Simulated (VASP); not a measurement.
# BaLa2AlO5 at 2 levels of theory: results, times and hardware

The system is a supercell of composition BaLa2AlO5 with a charge of +1 per cell. A run at the r²SCAN level (9 atoms, 2×2×2 shifted k mesh) needed 3.7 min in VASP, with 1 MPI rank on an Intel Xeon Platinum 8375C (Ice Lake). Every run below took under five minutes.

Cell: 9 atoms, edges of 7.544, 3.772 and 3.772 Å, angles of 90°, 11.93 Å³ per atom. Single points with forces, stress, populations and fields on a grid, run with VASP 6.6.1. Settings: a 2×2×2 shifted k mesh; spin-polarised. Each run used 1 MPI rank on an Intel Xeon Platinum 8375C (Ice Lake).

| Method | Basis | Largest force (eV/Å) | Wall time |
| --- | --- | --- | --- |
| PBEsol | PAW (Al, Ba_sv, La, O), 520 eV | 14.381 | 1.8 min |
| r²SCAN | PAW (Al, Ba_sv, La, O), 580 eV | 15.792 | 3.7 min |

No ratio is drawn from the two times, since the runs differ in settings. The forces show that the atoms are well away from equilibrium. The time of r²SCAN includes a first step with PBE, which took 65 s. A busy host probably lengthened the run of r²SCAN.

Each step of the r²SCAN run was launched with `mpirun -np 1 vasp_std > vasp.out`.

Each time is the wall time of a single run on a shared host, where other jobs can slow it. The 2×2×2 mesh is coarse, and a denser one would cost more. The results hold for the settings shown, and need not be converged.
